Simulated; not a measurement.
# Timings for SrSn3Se4: PBE and r²SCAN

The system is a crystal of composition SrSn3Se4. A run at the r²SCAN level (8 atoms, 4×4×4 k mesh) finished in 9.7 s, on 2 threads of an Arm Neoverse V2.

Cell: 8 atoms, space group Pm-3m, edges of 6.093 Å, angles of 90°, 28.28 Å³ per atom. Single points with forces and stress, run with an electronic-structure code. Settings: a 4×4×4 k mesh; no spin polarisation. Each run used 2 threads of an Arm Neoverse V2.

| Method | Basis | Gap (eV) | Pressure (GPa) | Wall time | Notes |
| --- | --- | --- | --- | --- | --- |
| PBE | PAW, 420 eV | none | 0.8 | 6.7 s | also bands on a path |
| r²SCAN | PAW, 500 eV | none | 0.0 | 9.7 s |  |

No cost ratio is given, since the runs differ in settings.

The r²SCAN run was launched with `dft run input.yaml --threads 2 --pin off --max-ram 3686MiB --backend cpu --events-out ev --progress --plain --runs-dir out`.

Times are wall-clock times, each measured once on a shared host, where other jobs can slow it. The program was a development build of December 2026, and later builds may differ in speed. Results belong to these settings; their convergence is not shown here.
